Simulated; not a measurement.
# How long does r²SCAN take for W2PdSi5?

The system is a crystal of composition W2PdSi5. A run at the r²SCAN level (8 atoms, 10×10×4 k mesh) needed 52 s, on 1 thread of an Intel Xeon at 2.7 GHz. Every run below took under a minute.

Cell: 8 atoms, space group P4/mmm, edges of 3.246, 3.246 and 10.692 Å, angles of 90°, 14.08 Å³ per atom. Single points with forces and stress, run with an electronic-structure code. Settings: no spin polarisation. Hardware for each run: 1 thread of an Intel Xeon at 2.7 GHz.
- PBE (plane waves to 420 eV with PAW; 6×6×2 mesh): 5.2 s; no gap, pressure 0.2 GPa, largest force 0.129 eV/Å
- r²SCAN (plane waves to 500 eV with PAW; 10×10×4 mesh): 52 s; no gap, pressure −4.3 GPa, largest force 0.182 eV/Å

No cost ratio is given, since the runs differ in settings.

The r²SCAN run was launched with `dft run input.yaml --threads 1 --pin off --max-ram 2560MiB --backend cpu --events-out ev --progress --plain --runs-dir out`.

Times are wall-clock times, each measured once on a shared host, where other jobs can slow it. The program was a development build of December 2026, and later builds may differ in speed. The results hold for the settings shown, and need not be converged.
